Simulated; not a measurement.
Timings for CO: PBE, CCSD(T) and more

CO (SMILES [C+]#[O+]) has 2 atoms, and is taken here with a charge of +2 and with spin multiplicity 3, which need not be its ground state. A run at the CCSD(T)/def2-QZVPP level (112 basis functions) took 36 s, on 1 thread of an Intel Xeon at 2.5 GHz (Skylake/Cascade Lake). Every run below took under a minute.

Neighbour distances: C–O 1.22 Å. Single points, computed with an electronic-structure code. Settings: unrestricted. Each one ran with 1 thread of an Intel Xeon at 2.5 GHz (Skylake/Cascade Lake).

Method     Basis                       Energy (hartree)  Correlation energy (hartree)  Wall time  Notes
LDA        def2-TZVPP                  −110.93216        –                             1.7 s
PBE-D4     def2-TZVPP                  −111.72678        –                             2.0 s
r²SCAN-D4  def2-TZVPP                  −111.79558        –                             2.9 s
B3LYP-D4   def2-TZVPP                  −111.84257        –                             1.9 s
PBE0-D4    def2-SVP (28 functions)     −111.58247        –                             1.1 s
ωB97M-V    def2-TZVPP                  −111.82386        –                             4.0 s
B2PLYP     def2-TZVPP                  −111.77494        –                             4.0 s      2 frozen orbitals
CCSD(T)    def2-TZVPP                  −111.65174        −0.28469                      8.0 s      2 frozen orbitals
CCSD(T)    def2-QZVPP (112 functions)  −111.67406        −0.30208                      36 s       2 frozen orbitals

No ratio to PBE-D4/def2-TZVPP is drawn for the higher levels, because of different settings or searches for a lower state.

The CCSD(T)/def2-QZVPP run was launched with:
    dft run input.yaml --threads 1 --pin off --max-ram 2560MiB --backend cpu --events-out ev --progress --plain --runs-dir out

Times are wall-clock times, each measured once on a shared host, where other jobs can slow it. The program was a development build of December 2026, and later builds may differ in speed. Unless noted, its times include a search for a lower state from other starts. The results hold for the settings shown, and need not be converged.
